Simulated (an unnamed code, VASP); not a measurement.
# Y6 at 2 levels of theory: results, times and hardware

The system is a slab of composition Y6. A run at the r²SCAN level (6 atoms, 10×10×1 k mesh) finished in 19 s in the unnamed code, on 2 threads of an Intel Xeon at 2.3 GHz.

Starting cell: 6 atoms, edges of 3.658, 5.673 and 20.392 Å, angles of 90°. Relaxation of the atoms, computed with VASP 6.6.1. Settings: plane waves to 450 eV with PAW (Y_sv); a 10×7×1 k mesh; no spin polarisation; PBE, with 1 MPI rank on an Intel Xeon. Result: no gap.

Another structure of this composition: 6 atoms, edges of 3.684, 3.684 and 30.232 Å, angles of 90°, 90° and 60°. Single point with forces, run with the unnamed code. Settings: plane waves to 500 eV with PAW (an earlier set); a 10×10×1 k mesh; no spin polarisation. r²SCAN took 19 s on 2 threads of an Intel Xeon at 2.3 GHz. Result: no gap, largest force 0.133 eV/Å.

The r²SCAN run was launched with `dft run input.yaml --threads 2 --pin off --max-ram 4096MiB --backend cpu --events-out ev --progress --plain --runs-dir out`.

Each time is the wall time of a single run on a host shared with other jobs, which makes it rough. The unnamed code was a development build of December 2026, and later builds may differ in speed. The results hold for the settings shown, and need not be converged.
